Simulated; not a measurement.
# How long does CCSD(T) take for AlH3TeS?

AlH3TeS has 6 atoms, and is taken here as neutral and with spin multiplicity 1. A run at the CCSD(T)/def2-TZVPP level (176 basis functions) took 59 s, on 2 threads of an Arm Neoverse V1.

Neighbour distances: Al–Te 3.22 Å, Al–S 2.28 Å, Te–H 1.66 Å, S–H 1.34 Å. Single points, computed with an electronic-structure code. Settings: def2-TZVPP (176 functions); core potential. Hardware for each run: 2 threads of an Arm Neoverse V1.

| Method | Energy (hartree) | Correlation energy (hartree) | HOMO–LUMO gap (eV) | Wall time | Notes |
| --- | --- | --- | --- | --- | --- |
| PBE-D4 | −910.16897 | – | – | 2.2 s |  |
| r²SCAN-D4 | −910.52521 | – | – | 4.9 s |  |
| B3LYP-D4 | −910.62422 | – | – | 2.8 s |  |
| PBE0-D4 | −910.24007 | – | 4.35 | 3.1 s |  |
| ωB97M-V | −910.40617 | – | – | 9.5 s |  |
| CCSD(T) | −908.98753 | −0.76158 | – | 59 s | 14 frozen orbitals |

With matching settings and hardware, r²SCAN-D4 took about 2.2 times as long as PBE-D4, ωB97M-V about 4.3 times and CCSD(T) about 27 times.

The CCSD(T) run was launched with `dft run in.yaml --threads 2 --pin off --events-out ev --progress --plain --max-ram 4352MiB`.

Each time is the wall time of a single run on a shared host, where other jobs can slow it. The program was a development build of December 2026, and later builds may differ in speed. Unless noted, its times include a search for a lower state from other starts. Results belong to these settings; their convergence is not shown here.
